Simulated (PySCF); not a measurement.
# What PW91 and PBE0 cost for C6H8F2

C6H8F2 (SMILES C#CC(F)C(C)(C)F) has 16 atoms, and is taken here as neutral and with spin multiplicity 1. An NMR calculation at the PBE0/pcSseg-1 level (176 basis functions) took 32 s in PySCF, on 1 thread of an Arm Neoverse V1. Every run below took under a minute.

Neighbour distances: C–F 1.38 to 1.39 Å, C–C 1.20 to 1.55 Å, C–H 1.05 to 1.10 Å. NMR calculations, computed with PySCF 2.14.0 (with in-house routines). Settings: density fitting. Each one ran with 1 thread of an Arm Neoverse V1.

| Method | Basis | Mean C shielding (ppm) | Mean H shielding (ppm) | HOMO–LUMO gap (eV) | Wall time | Notes |
| --- | --- | --- | --- | --- | --- | --- |
| PW91 | pcSseg-0 (88 functions) | 118.1 | 30.78 | 6.21 | 14 s |  |
| PBE0 | pcSseg-1 (176 functions) | 119.3 | 29.64 | 8.38 | 32 s | also field gradients |

No ratio is drawn from the two times, since the runs differ in settings.

Each time is the wall time of a single run on a host shared with other jobs, which makes it rough. The results hold for the settings shown, and need not be converged.
